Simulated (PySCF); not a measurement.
How long does ωB97X take for Si4H10?

Si4H10 has 14 atoms, and is taken here with a charge of −1 and with spin multiplicity 2. A run at the ωB97X-D3(BJ)/ma-def2-TZVP level (224 basis functions) needed 20 s in PySCF, on 1 thread of an Arm Neoverse V1. Every run below took under a minute.

Neighbour distances: Si–Si 2.41 to 2.46 Å, Si–H 1.51 to 1.53 Å. Single points, run with PySCF 2.14.0 (with in-house routines). Settings: unrestricted; density fitting. Each run used 1 thread of an Arm Neoverse V1.

Method        Basis                         Energy (hartree)  Wall time  Notes
BP86-D3(BJ)   6-31G (72 functions)          −1163.94102       6.1 s
ωB97X-D3(BJ)  ma-def2-TZVP (224 functions)  −1164.18518       20 s       continuum solvent, acetonitrile

No cost ratio is given, since the runs differ in settings. The highest filled level lies above zero in at least one run, where the extra charge is then held only by the finite basis.

Times are wall-clock times, each measured once on a host shared with other jobs, which makes it rough. Results belong to these settings; their convergence is not shown here.
